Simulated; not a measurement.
The cost of calculations on CH6BFGe

CH6BFGe (SMILES C[B](F)[GeH3]) has 10 atoms, and is taken here as neutral and with spin multiplicity 3, which need not be its ground state. A run at the B2PLYP/def2-TZVPD level (222 basis functions) finished in 33 s, on 4 threads of an AMD EPYC 9R45 (Zen 5).

Neighbour distances include: B–Ge 2.03 Å, B–F 1.32 Å, B–C 1.57 Å, Ge–H 1.49 to 1.50 Å. Single point, run with an electronic-structure code. Settings: def2-SVP (104 functions); unrestricted; no search from other starts. r²SCAN-D4 took 6.3 s on 2 threads of an Intel Xeon at 2.5 GHz (Skylake/Cascade Lake). Result: energy −2242.81477 hartree.

Another geometry was used too. Neighbour distances include: B–Ge 2.09 Å, B–F 1.33 Å, B–C 1.56 Å, Ge–H 1.54 Å. Single point with forces, computed with an electronic-structure code. Settings: def2-TZVPD (222 functions); unrestricted. B2PLYP (12 frozen orbitals) took 33 s on 4 threads of an AMD EPYC 9R45 (Zen 5). Result: energy −2242.86619 hartree.

The B2PLYP/def2-TZVPD run was launched with:
    dft run in.yaml --threads 4 --pin off --events-out ev --progress --plain --max-ram 10444MiB

Each time is the wall time of a single run on a shared host, where other jobs can slow it. The times of the program are those of a development build of December 2026. Unless noted, its times include a search for a lower state from other starts. Results belong to these settings; their convergence is not shown here.
